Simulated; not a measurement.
# GeSi2H3OF: results and run times by method

GeSi2H3OF (SMILES [F][Ge]1=[SiH]O[SiH2]1) has 8 atoms, and is taken here as neutral and with spin multiplicity 1. A run at the r²SCAN-D4/def2-SVP level (111 basis functions) took 2.5 s, on 2 threads of an Arm Neoverse V1. Every run below took under ten seconds.

Neighbour distances: Ge–Si 2.48 to 2.59 Å, Ge–F 1.87 Å, Si–O 1.60 to 1.72 Å, Si–H 1.47 to 1.48 Å. Single points, run with an electronic-structure code. Each one ran with 2 threads of an Arm Neoverse V1.

| Method | Basis | Energy (hartree) | Wall time | Notes |
| --- | --- | --- | --- | --- |
| r²SCAN-D4 | def2-SVP (111 functions) | −2832.16523 | 2.5 s | no search from other starts |
| HF | STO-3G (49 functions) | −2796.54449 | 0.34 s |  |

No cost ratio is given, since the runs differ in settings.

The r²SCAN-D4/def2-SVP run was launched with `dft run input.yaml --threads 2 --pin off --max-ram 4350MiB --events-out events.jsonl --progress --plain --runs-dir runs`.

Each time is the wall time of a single run on a host shared with other jobs, which makes it rough. The times of the program are those of a development build of December 2026. Unless noted, its times include a search for a lower state from other starts. Results belong to these settings; their convergence is not shown here.
